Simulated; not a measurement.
# Timings for B64AsN63: PBE, HSE06 and more

The system is a supercell of composition B64AsN63 with a charge of +1 per cell. A run at the HSE06 level (128 atoms, 1×1×1 shifted k mesh) needed 68 s, on one NVIDIA H100 GPU and 4 threads of an AMD EPYC 7R13 (Zen 3), building on an earlier run. Every run below took under five minutes.

Cell: 128 atoms, edges of 9.953, 9.953 and 12.991 Å, angles of 90°, 90° and 120°, 8.71 Å³ per atom. Single points with forces, run with an electronic-structure code. Settings: spin-polarised; total moment held. Each run used one NVIDIA H100 GPU and 4 threads of an AMD EPYC 7R13 (Zen 3).
- PBE (plane waves to 420 eV with PAW (an earlier set); 2×2×2 shifted mesh; started from an earlier run; also populations, field gradients and analysis of states): 23 s; gap 0.15 eV, largest force 0.103 eV/Å, net moment 1.00 μB
- r²SCAN (plane waves to 500 eV with PAW (an earlier set); 1×1×1 shifted mesh): 9.4 s; gap 0.37 eV, largest force 0.240 eV/Å, net moment 1.00 μB
- HSE06 (plane waves to 420 eV with PAW (an earlier set); 1×1×1 shifted mesh; started from an earlier run; also populations, field gradients and analysis of states): 68 s; gap 1.00 eV, largest force 0.466 eV/Å, net moment 1.00 μB

No ratio to PBE is drawn for r²SCAN or HSE06, since the runs differ in settings.

Each time is the wall time of a single run on a shared host, where other jobs can slow it. Other jobs may have used the GPU too. The times of the program are those of a development build of December 2026. With spin, its times can include a search for a lower state. Gaps lie between the cell's highest filled and lowest empty level on the k mesh. The 1×1×1 mesh is coarse, and a denser one would cost more. The results hold for the settings shown, and need not be converged.
